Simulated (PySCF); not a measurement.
# The cost of calculations on CCl4

CCl4 (SMILES Cl[C](Cl)Cl.[Cl-]) has 5 atoms, and is taken here with a charge of −1 and with spin multiplicity 2. A run at the PBE0-D3(BJ)/ma-def2-TZVP level (199 basis functions) finished in 12 s in PySCF, on 1 thread of an Arm Neoverse V1. Every run below took under a minute.

Neighbour distances: C–Cl 1.76 Å. No bond of normal length joins CCl3 and Cl, which come within 2.56 Å. Single points, run with PySCF 2.14.0 (with in-house routines). Settings: ma-def2-TZVP (199 functions); unrestricted; density fitting. Each one ran with 1 thread of an Arm Neoverse V1.

| Method | Energy (hartree) | Wall time |
| --- | --- | --- |
| B97-2 | −1879.11892 | 12 s |
| PBE0-D3(BJ) | −1878.35255 | 12 s |
| ωB97X-D3(BJ) | −1879.02913 | 15 s |

Each time is the wall time of a single run on a shared host, where other jobs can slow it. The results hold for the settings shown, and need not be converged.
